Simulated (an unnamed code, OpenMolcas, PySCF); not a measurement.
# BHCl2: results and run times by method

BHCl2 has 4 atoms, and is taken here as neutral and with spin multiplicity 3, which need not be its ground state. A run at the full CI/STO-3G level (24 basis functions) took 5.7 s in the unnamed code, on 1 thread of an Arm Neoverse N1.

Neighbour distances: B–Cl 1.73 Å, B–H 1.19 Å. Single points, run with the unnamed code. Settings: cc-pVDZ (55 functions). Each run used 1 thread of an Arm Neoverse V1.

| Method | Energy (hartree) | Correlation energy (hartree) | Dipole (D) | Wall time | Notes |
| --- | --- | --- | --- | --- | --- |
| PBE | −945.32379 | – | – | 6.5 s | unrestricted |
| revPBE | −945.56774 | – | – | 6.5 s | unrestricted |
| r²SCAN | −945.66469 | – | 0.12 | 17 s | unrestricted; also forces |
| HF | −944.13205 | – | – | 3.3 s | unrestricted |
| B3LYP | −945.76399 | – | – | 12 s | unrestricted |
| PBE0 | −945.39614 | – | 0.12 | 7.5 s | unrestricted; also forces |
| ωB97M-V | −945.65925 | – | 0.15 | 18 s | unrestricted; also forces |
| B2PLYP | −945.39913 | – | – | 11 s | 11 frozen orbitals; unrestricted |
| MP2 | −944.46982 | −0.33777 | – | 11 s | 11 frozen orbitals; unrestricted; also forces |
| RPA@PBE | −944.70993 | −0.60956 | – | 13 s | 11 frozen orbitals; unrestricted |
| CCSD(T) | −944.52717 | −0.40944 | – | 37 s | 11 frozen orbitals; restricted open-shell; also forces |
| CCSDT(Q) | −944.52924 | −0.41151 | – | 5.9 min | 11 frozen orbitals; restricted open-shell |

No ratio to PBE is drawn for the higher levels, because of different settings or searches for a lower state. Some correlated runs don't start from the lowest Hartree–Fock determinant. CCSDT(Q) lies 2.07 millihartree below CCSD(T). The T1 diagnostic reaches 0.045, so coupled cluster is less dependable here than usual.

Another geometry was used too. Neighbour distances: B–Cl 1.70 Å, B–H 1.17 Å. Single points, run with PySCF 2.14.0. Settings: STO-3G (24 functions); unrestricted. Each run used 1 thread of an Arm Neoverse V1.

| Method | Energy (hartree) | Correlation energy (hartree) | Dipole (D) | Notes |
| --- | --- | --- | --- | --- |
| PBE | −934.91744 | – | 0.46 |  |
| r²SCAN | −935.33705 | – | 0.58 |  |
| PBE0 | −935.05760 | – | 0.61 |  |
| B2PLYP | −934.96917 | – | – | 11 frozen orbitals |
| MP2 | −933.97258 | −0.04648 | – | 11 frozen orbitals |
| CISD | −933.98913 | −0.06303 | – | 11 frozen orbitals |
| CCSD(T) | −933.99213 | −0.06604 | – | 11 frozen orbitals |
| CCSDT | −933.99275 | −0.06666 | – | 11 frozen orbitals |

CCSDT lies 0.62 millihartree below CCSD(T).

The geometry is the same as just above. Single points, computed with the unnamed code. Settings: STO-3G (24 functions); unrestricted. Each run used 1 thread of an Arm Neoverse N1.

| Method | Energy (hartree) | Wall time | Notes |
| --- | --- | --- | --- |
| revPBE | −935.19140 | 5.1 s |  |
| full CI | −933.99262 | 5.7 s | 11 frozen orbitals |

No ratio is drawn from the two times, because of searches for a lower state.

The geometry is the same as just above. Single points, computed with OpenMolcas 26.06. Settings: STO-3G (24 functions); unrestricted. Each one ran with 1 thread of an Arm Neoverse V2.

| Method | Energy (hartree) | Dipole (D) |
| --- | --- | --- |
| PBE | −934.91745 | 0.46 |
| r²SCAN | −935.33707 | 0.58 |
| HF | −933.92774 | 3.61 |
| PBE0 | −935.05760 | 0.61 |

The full CI/STO-3G run was launched with `dft run molecule.yaml --threads 1 --pin off --max-ram 2610MiB --events-out events.jsonl --progress --plain --runs-dir runs`.

Times are wall-clock times, each measured once on a host shared with other jobs, which makes it rough. The times of the unnamed code are those of a development build of December 2026. Unless noted, its times include a search for a lower state from other starts. The results hold for the settings shown, and need not be converged.
